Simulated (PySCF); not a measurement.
# How long does ωB97X take for C6H4?

C6H4 (SMILES [CH2][C+]=C=C=C=C) has 10 atoms, and is taken here with a charge of +1 and with spin multiplicity 2. A run at the ωB97X-D3(BJ)/def2-TZVP level (210 basis functions) needed 16 s in PySCF, on 1 thread of an Intel Xeon Platinum 8559C (Emerald Rapids). Every run below took under five minutes.

Neighbour distances: C–C 1.27 to 1.32 Å, C–H 1.10 Å. Single point, run with PySCF 2.14.0 (with in-house routines). Settings: def2-TZVP (210 functions); unrestricted; density fitting. ωB97X-D3(BJ) took 16 s on 1 thread of an Intel Xeon Platinum 8559C (Emerald Rapids). Result: energy −230.74130 hartree.

Another geometry was used too. Neighbour distances: C–C 1.27 to 1.30 Å, C–H 1.08 Å. Single point, computed with PySCF 2.14.0 (with in-house routines). Settings: def2-TZVP (210 functions); unrestricted; density fitting. M06-2X took 67 s on 1 thread of an Intel Xeon at 2.7 GHz. Result: energy −230.54623 hartree.

Times are wall-clock times, each measured once on a host shared with other jobs, which makes it rough. Results belong to these settings; their convergence is not shown here.
